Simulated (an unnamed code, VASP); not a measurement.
# HgH2 at 2 levels of theory: results, times and hardware

The system is a crystal of composition HgH2. A relaxation of cell and atoms at the r²SCAN+rVV10 level (6 atoms, 8×8×8 k mesh) finished in 70 s in the unnamed code, on 2 threads of an Intel Xeon Platinum 8259CL (Cascade Lake).

Starting cell: 6 atoms, space group I4_1/amd, edges of 6.447 Å, angles of 146.6°, 146.6° and 47.9°, 13.47 Å³ per atom. Relaxation of cell and atoms, computed with the unnamed code. Settings: plane waves to 500 eV with PAW; an 8×8×8 k mesh; no spin polarisation. r²SCAN+rVV10 took 70 s on 2 threads of an Intel Xeon Platinum 8259CL (Cascade Lake). Result: relaxed volume 13.44 Å³/atom, no gap.

The cell is the same as at the start above. Single point with forces and stress, computed with VASP 6.6.1. Settings: plane waves to 520 eV with PAW (H, Hg); an 8×8×8 k mesh; no spin polarisation; PBEsol. Result: no gap, pressure 0.3 GPa, largest force 0.007 eV/Å.

A busy host probably lengthened the run of PBEsol.

The r²SCAN+rVV10 run was launched with `dft run input.yaml --threads 2 --pin off --max-ram 2211MiB --backend cpu --events-out ev --progress --plain --runs-dir out`.

Each time is the wall time of a single run on a host shared with other jobs, which makes it rough. The unnamed code was a development build of December 2026, and later builds may differ in speed. The results hold for the settings shown, and need not be converged.
